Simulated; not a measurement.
# AlN3H8O: results and run times by method

AlN3H8O has 13 atoms, and is taken here as neutral and with spin multiplicity 1. A geometry optimisation at the PBE0-D4/def2-SVP level (114 basis functions) finished in 21 s, on 4 threads of an Arm Neoverse V2. Every run below took under a minute.

Neighbour distances at the start: Al–O 1.75 Å, Al–N 1.76 to 1.77 Å, O–H 0.95 Å, N–H 1.01 to 1.03 Å. No bond of normal length joins AlN2H5O and NH3, which come within 2.21 Å. Geometry optimisation, run with an electronic-structure code. Settings: def2-SVP (114 functions). BHLYP took 24 s on 4 threads of an Arm Neoverse V1. Result: energy −486.48777 hartree, dipole 2.60 D.

Neighbour distances at the start: Al–O 1.76 Å, Al–N 1.77 to 1.78 Å, O–H 0.96 Å, N–H 1.01 to 1.04 Å. No bond of normal length joins AlN2H5O and NH3, which come within 2.21 Å. Geometry optimisation, run with an electronic-structure code. Settings: def2-SVP (114 functions). PBE0-D4 took 21 s on 4 threads of an Arm Neoverse V2. Result: energy −486.24228 hartree, dipole 2.39 D.

The PBE0-D4 run was launched with `dft run input.yaml --threads 4 --pin off --max-ram 5120MiB --backend cpu --events-out ev --progress --plain --runs-dir out`.

Each time is the wall time of a single run on a host shared with other jobs, which makes it rough. The program was a development build of December 2026, and later builds may differ in speed. Unless noted, its times include a search for a lower state from other starts. Results belong to these settings; their convergence is not shown here.
